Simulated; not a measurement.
# C2PS at 3 levels of theory: results, times and hardware

C2PS (SMILES [P-]=C=C=S) has 4 atoms, and is taken here with a charge of −1 and with spin multiplicity 3, which need not be its ground state. A run at the CCSD(T)/def2-SVPD level (91 basis functions) needed 24 s, on 1 thread of an AMD EPYC (Zen 3). Every run below took under a minute.

Neighbour distances: C–S 1.63 Å, C–P 1.66 Å, C–C 1.27 Å. Single points, computed with an electronic-structure code. Settings: unrestricted. Hardware for each run: 1 thread of an AMD EPYC (Zen 3).

| Method | Basis | Energy (hartree) | Correlation energy (hartree) | Wall time | Notes |
| --- | --- | --- | --- | --- | --- |
| PBE0 | def2-TZVPD (163 functions) | −815.43568 | – | 16 s | also forces |
| MP2 | def2-TZVPPD (173 functions) | −814.60956 | −0.56731 | 17 s | 12 frozen orbitals |
| CCSD(T) | def2-SVPD (91 functions) | −814.24430 | −0.53639 | 24 s | 12 frozen orbitals |

No ratio to PBE0/def2-TZVPD is drawn for MP2/def2-TZVPPD or CCSD(T)/def2-SVPD, since the runs differ in settings. ⟨S²⟩ of the unrestricted determinant reaches 2.28, against 2.00 for a pure spin state.

The CCSD(T)/def2-SVPD run was launched with `dft run input.yaml --threads 1 --pin off --max-ram 2610MiB --events-out events.jsonl --progress --plain --runs-dir runs`.

Each time is the wall time of a single run on a host shared with other jobs, which makes it rough. The program was a development build of December 2026, and later builds may differ in speed. Unless noted, its times include a search for a lower state from other starts. Results belong to these settings; their convergence is not shown here.
